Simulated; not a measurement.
# C3Nb3: results and run times by method

C3Nb3 has 6 atoms, and is taken here as neutral and with spin multiplicity 2. A run at the CCSD(T)/def2-SVP level (135 basis functions) finished in 4.9 min, on 4 threads of an Arm Neoverse V2, building on an earlier run.

Neighbour distances: Nb–Nb 2.24 to 2.80 Å, Nb–C 1.98 to 2.16 Å, C–C 1.30 to 1.38 Å. Single points, run with an electronic-structure code. Settings: unrestricted; no search from other starts. Hardware for each run: 4 threads of an Arm Neoverse V2.

| Method | Basis | Energy (hartree) | Correlation energy (hartree) | Dipole (D) | Wall time | Notes |
| --- | --- | --- | --- | --- | --- | --- |
| LDA | def2-TZVP (213 functions) | −283.74348 | – | – | 8.0 s | core potential; started from an earlier run |
| PBE-D4 | def2-TZVP (213 functions) | −285.03397 | – | 5.65 | 12 s | core potential; started from an earlier run; also forces |
| B97M-V | def2-TZVP (213 functions) | −285.07818 | – | – | 36 s | core potential; started from an earlier run |
| r²SCAN-D4 | def2-TZVP (213 functions) | −285.09299 | – | – | 44 s | core potential; started from an earlier run |
| HF | STO-3G (96 functions) | −11259.94655 | – | – | 8.5 s |  |
| PBE0-D4 | def2-TZVP (213 functions) | −284.88084 | – | – | 27 s | core potential; started from an earlier run |
| ωB97X-V | def2-TZVP (213 functions) | −284.81826 | – | – | 1.7 min | core potential; started from an earlier run |
| MP2 | def2-TZVP (213 functions) | −284.01146 | −1.55347 | – | 9.0 s | 3 frozen orbitals; core potential; started from an earlier run |
| CCSD(T) | def2-SVP (135 functions) | −283.64323 | −1.37076 | – | 4.9 min | 3 frozen orbitals; core potential; started from an earlier run |

No ratio to PBE-D4/def2-TZVP is drawn for the higher levels, since the runs differ in settings. ⟨S²⟩ of the unrestricted determinant reaches 4.34, against 0.75 for a pure spin state. The T1 diagnostic reaches 0.098, so coupled cluster is less dependable here than usual.

The CCSD(T)/def2-SVP run was launched with `dft run in.yaml --threads 4 --pin off --events-out ev --progress --plain --max-ram 4787MiB`.

Each time is the wall time of a single run on a host shared with other jobs, which makes it rough. The times of the program are those of a development build of December 2026. Results belong to these settings; their convergence is not shown here.
